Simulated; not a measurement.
# C5H10CuN4 at 3 levels of theory: results, times and hardware

C5H10CuN4 has 20 atoms, and is taken here with a charge of +1 and with spin multiplicity 3, which need not be its ground state. A run at the PBE0-D4/def2-TZVP level (384 basis functions) took 12 s, on one NVIDIA H100 GPU and 2 threads of an AMD EPYC 7R13 (Zen 3). Every run below took under a minute.

Neighbour distances include: Cu–N 2.12 to 2.13 Å, Cu–C 1.94 Å, C–N 1.18 to 1.47 Å, C–C 1.53 Å. Single points, run with an electronic-structure code. Settings: def2-TZVP (384 functions); unrestricted; no search from other starts. Each one ran with one NVIDIA H100 GPU and 2 threads of an AMD EPYC 7R13 (Zen 3).

| Method | Energy (hartree) | Wall time | Notes |
| --- | --- | --- | --- |
| PBE-D4 | −2055.16079 | 6.0 s | started from an earlier run |
| BHLYP-D4 | −2055.56274 | 17 s | started from an earlier run |
| PBE0-D4 | −2055.14556 | 12 s |  |

No ratio to PBE-D4 is drawn for BHLYP-D4 or PBE0-D4, because of different settings or a start from an earlier run.

The PBE0-D4 run was launched with `dft run in.yaml --threads 2 --pin off --events-out ev --progress --plain --max-ram 32768MiB --backend cuda --devices 0, --max-vram 18GiB`.

Times are wall-clock times, each measured once on a shared host, where other jobs can slow it. Other jobs may have used the GPU too. The program was a development build of December 2026, and later builds may differ in speed. The results hold for the settings shown, and need not be converged.
